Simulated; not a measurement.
# The cost of calculations on Be3Se2

Be3Se2 has 5 atoms, and is taken here with a charge of +1 and with spin multiplicity 2. A run at the CCSD(T)/def2-SVP level (91 basis functions) finished in 14 s, on 4 threads of an Intel Xeon Platinum 8259CL (Cascade Lake), building on an earlier run. Every run below took under a minute.

Neighbour distances: Be–Se 2.03 to 2.08 Å, Be–Be 2.18 to 2.38 Å. Single points, run with an electronic-structure code. Settings: unrestricted; no search from other starts; started from an earlier run. Each one ran with 4 threads of an Intel Xeon Platinum 8259CL (Cascade Lake).

| Method | Basis | Energy (hartree) | Correlation energy (hartree) | Wall time | Notes |
| --- | --- | --- | --- | --- | --- |
| PBE-D4 | def2-TZVP (153 functions) | −4846.36194 | – | 2.6 s | also forces |
| r²SCAN-D4 | def2-TZVP (153 functions) | −4847.12297 | – | 5.5 s |  |
| BHLYP-D4 | def2-TZVP (153 functions) | −4847.13283 | – | 5.5 s |  |
| PBE0-D4 | def2-TZVP (153 functions) | −4846.52747 | – | 4.9 s |  |
| r²SCANh-D4 | def2-TZVP (153 functions) | −4847.11548 | – | 7.0 s |  |
| CCSD(T) | def2-SVP (91 functions) | −4843.34711 | −0.55362 | 14 s | 18 frozen orbitals |

No ratio to PBE-D4/def2-TZVP is drawn for the higher levels, since the runs differ in settings.

The CCSD(T)/def2-SVP run was launched with `dft run in.yaml --threads 4 --pin off --events-out ev --progress --plain --max-ram 3916MiB`.

Each time is the wall time of a single run on a shared host, where other jobs can slow it. The times of the program are those of a development build of December 2026. The results hold for the settings shown, and need not be converged.
